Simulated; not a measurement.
# What PBEsol and HSE06 cost for Ta24O60F

The system is a supercell of composition Ta24O60F with a charge of −1 per cell. A run at the HSE06 level (85 atoms, 1×1×1 k mesh) needed 21 s, on one NVIDIA H100 GPU and 4 threads of an AMD EPYC 7R13 (Zen 3). Every run below took under a minute.

Cell: 85 atoms, edges of 13.272, 13.272 and 10.709 Å, angles of 90°, 90° and 50.9°, 17.22 Å³ per atom. Single points with forces, computed with an electronic-structure code. Settings: no spin polarisation. Hardware for each run: one NVIDIA H100 GPU and 4 threads of an AMD EPYC 7R13 (Zen 3).

| Method | Basis | k mesh | Gap (eV) | Largest force (eV/Å) | Wall time |
| --- | --- | --- | --- | --- | --- |
| PBEsol | PAW (an earlier set), 420 eV | 1×1×1 shifted | 3.10 | 0.084 | 4.9 s |
| r²SCAN | PAW (an earlier set), 500 eV | 1×1×1 | 3.54 | 0.147 | 6.0 s |
| HSE06 | PAW (an earlier set), 420 eV | 1×1×1 | 4.58 | 0.319 | 21 s |

No ratio to PBEsol is drawn for r²SCAN or HSE06, since the runs differ in settings.

Each time is the wall time of a single run on a shared host, where other jobs can slow it. Other jobs may have used the GPU too. The times of the program are those of a development build of December 2026. Gaps lie between the cell's highest filled and lowest empty level on the k mesh. Results belong to these settings; their convergence is not shown here.
